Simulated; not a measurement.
# What HF and r²SCAN cost for Si2SbH2Cl

Si2SbH2Cl (SMILES [SiH2+][Si-](Cl)#[Sb]) has 6 atoms, and is taken here as neutral and with spin multiplicity 1. A run at the r²SCAN-D4/def2-SVP level (90 basis functions) finished in 9.3 s, on 1 thread of an AMD EPYC (Zen 3).

Neighbour distances: Si–Sb 2.40 Å, Si–Cl 2.13 Å, Si–Si 2.23 Å, Si–H 1.47 Å. Single points, run with an electronic-structure code. Each run used 1 thread of an AMD EPYC (Zen 3).

| Method | Basis | Energy (hartree) | Wall time | Notes |
| --- | --- | --- | --- | --- |
| r²SCAN-D4 | def2-SVP (90 functions) | −1280.28117 | 9.3 s | no search from other starts; core potential |
| HF | STO-3G (56 functions) | −7278.21787 | 6.3 s |  |

No ratio is drawn from the two times, since the runs differ in settings.

The r²SCAN-D4/def2-SVP run was launched with `dft run input.yaml --threads 1 --pin off --max-ram 2610MiB --events-out events.jsonl --progress --plain --runs-dir runs`.

Times are wall-clock times, each measured once on a shared host, where other jobs can slow it. The times of the program are those of a development build of December 2026. Unless noted, its times include a search for a lower state from other starts. The results hold for the settings shown, and need not be converged.
